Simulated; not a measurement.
CH5FGaSi at 2 levels of theory: results, times and hardware

CH5FGaSi has 9 atoms, and is taken here with a charge of +1 and with spin multiplicity 1. A run at the r²SCAN-D4/def2-SVP level (103 basis functions) finished in 0.90 s, on 2 threads of an Intel Xeon 6975P-C (Granite Rapids). Every run below took under ten seconds.

Neighbour distances: Ga–F 2.13 Å, Si–F 1.99 Å, Si–C 1.89 Å, C–H 1.09 Å. No bond of normal length joins CH3FGaSi, H and H, which come within 0.81 Å. Single points, run with an electronic-structure code. Each run used 2 threads of an Intel Xeon 6975P-C (Granite Rapids).

Method     Basis                     Energy (hartree)  HOMO–LUMO gap (eV)  Wall time  Notes
r²SCAN-D4  def2-SVP (103 functions)  −2354.48443       2.97                0.90 s     no search from other starts
HF         STO-3G (42 functions)     −2324.56535       –                   0.60 s

No cost ratio is given, since the runs differ in settings.

The r²SCAN-D4/def2-SVP run was launched with:
    dft run input.yaml --threads 2 --pin off --max-ram 4350MiB --events-out events.jsonl --progress --plain --runs-dir runs

Times are wall-clock times, each measured once on a host shared with other jobs, which makes it rough. The program was a development build of December 2026, and later builds may differ in speed. Unless noted, its times include a search for a lower state from other starts. The results hold for the settings shown, and need not be converged.
